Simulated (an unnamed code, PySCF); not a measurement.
# ZrH2SeOF2: results and run times by method

ZrH2SeOF2 (SMILES [OH][Zr]([F])([F])[SeH]) has 7 atoms, and is taken here as neutral and with spin multiplicity 1. A run at the CCSD(T)/def2-TZVPP level (225 basis functions) finished in 5.6 min in the unnamed code, on 4 threads of an Arm Neoverse V1.

Neighbour distances include: Zr–Se 2.60 Å, Zr–F 1.90 Å, Zr–O 1.89 Å, Se–H 1.47 Å. Single points, computed with the unnamed code. Settings: core potential. Each one ran with 4 threads of an Arm Neoverse V1.

| Method | Basis | Energy (hartree) | Correlation energy (hartree) | HOMO–LUMO gap (eV) | Dipole (D) | Wall time | Notes |
| --- | --- | --- | --- | --- | --- | --- | --- |
| BLYP-D4 | def2-TZVPP (225 functions) | −2725.14835 | – | 3.84 | – | 3.0 s |  |
| revPBE-D4 | def2-TZVPP (225 functions) | −2724.90662 | – | 3.94 | – | 2.6 s |  |
| B97M-V | def2-TZVPP (225 functions) | −2724.62274 | – | 4.39 | – | 12 s |  |
| r²SCAN-D4 | def2-TZVPP (225 functions) | −2725.04811 | – | 4.37 | 3.22 | 6.5 s | also forces |
| CAM-B3LYP-D4 | def2-TZVPP (225 functions) | −2725.17111 | – | 8.17 | – | 5.0 s |  |
| HSE06-D4 | def2-TZVPP (225 functions) | −2724.57181 | – | 5.11 | – | 5.5 s |  |
| PBE0-D4 | def2-TZVPP (225 functions) | −2724.58144 | – | 5.88 | – | 5.5 s |  |
| B2PLYP | def2-TZVPP (225 functions) | −2724.53482 | – | – | – | 7.5 s | 12 frozen orbitals |
| MP2 | def2-QZVPP (401 functions) | −2723.55983 | −1.78951 | – | – | 19 s | 12 frozen orbitals |
| RPA@PBE | def2-TZVPP (225 functions) | −2723.64723 | −2.03596 | – | – | 6.5 s | 12 frozen orbitals |
| CCSD(T) | def2-TZVPP (225 functions) | −2723.12199 | −1.41646 | – | – | 5.6 min | 12 frozen orbitals |

With matching settings and hardware, B2PLYP/def2-TZVPP took about 2.5 times as long as BLYP-D4/def2-TZVPP, RPA@PBE/def2-TZVPP about 2.2 times and CCSD(T)/def2-TZVPP about 110 times. No ratio to BLYP-D4/def2-TZVPP is drawn for r²SCAN-D4/def2-TZVPP or MP2/def2-QZVPP, since the runs differ in settings.

Another geometry was used too. Neighbour distances include: Zr–Se 2.59 Å, Zr–F 1.90 Å, Zr–O 1.89 Å, Se–H 1.47 Å. Single points, run with the unnamed code. Settings: core potential.

| Method | Basis | Energy (hartree) | Correlation energy (hartree) | HOMO–LUMO gap (eV) | Dipole (D) | Wall time | Hardware | Notes |
| --- | --- | --- | --- | --- | --- | --- | --- | --- |
| PBE-D4 | def2-TZVPP (225 functions) | −2724.54148 | – | 4.00 | 2.35 | 5.5 s | 2 threads, AMD EPYC 7R13 (Zen 3) | also forces |
| MP2 | def2-QZVPP (401 functions) | −2723.56076 | −1.78956 | – | – | 12 s | 1 × NVIDIA H100 + 2 threads, AMD EPYC 7R13 (Zen 3) | 12 frozen orbitals |
| CCSD(T) | def2-TZVPP (225 functions) | −2723.12285 | −1.41646 | – | – | 12 s | 1 × NVIDIA H100 + 2 threads, AMD EPYC 7R13 (Zen 3) | 12 frozen orbitals |

No ratio to PBE-D4/def2-TZVPP is drawn for MP2/def2-QZVPP or CCSD(T)/def2-TZVPP, since the runs differ in hardware and settings. A busy host probably lengthened the runs of MP2/def2-QZVPP and CCSD(T)/def2-TZVPP.

Neighbour distances at the start include: Zr–Se 2.50 Å, Zr–F 1.86 Å, Zr–O 1.83 Å, Se–H 1.45 Å. Geometry optimisation, run with the unnamed code. Settings: def2-TZVP (193 functions); core potential. PBE0-D4 took 21 s on one NVIDIA H100 GPU and 2 threads of an AMD EPYC 7R13 (Zen 3). Result: energy −2724.57458 hartree, dipole 2.40 D.

Neighbour distances include: Zr–Se 2.60 Å, Zr–F 1.90 Å, Zr–O 1.89 Å, Se–H 1.47 Å. Single points, computed with PySCF 2.14.0. Each one ran with 1 thread of an Intel Xeon at 2.5 GHz (Skylake/Cascade Lake).

| Method | Basis | Energy (hartree) | Correlation energy (hartree) | HOMO–LUMO gap (eV) | Dipole (D) | Notes |
| --- | --- | --- | --- | --- | --- | --- |
| PBE | STO-3G (62 functions) | −6150.94452 | – | 5.47 | 3.90 | also forces |
| r²SCAN | def2-SVP (115 functions) | −2724.40131 | – | 4.37 | 3.52 | core potential; also forces |
| HF | def2-SVP (115 functions) | −2721.04544 | – | 11.30 | 3.67 | core potential; also forces |
| PBE0 | def2-SVP (115 functions) | −2723.92969 | – | 5.90 | 3.51 | core potential; also forces |
| CCSD(T) | 3-21G (89 functions) | −6184.87816 | −0.63449 | – | – | 26 frozen orbitals |

The CCSD(T)/def2-TZVPP (CPU) run was launched with `dft run in.yaml --threads 4 --pin off --events-out ev --progress --plain --max-ram 10444MiB`.

Each time is the wall time of a single run on a shared host, where other jobs can slow it. Other jobs may have used the GPU too. The times of the unnamed code are those of a development build of December 2026. Unless noted, its times include a search for a lower state from other starts. Results belong to these settings; their convergence is not shown here.
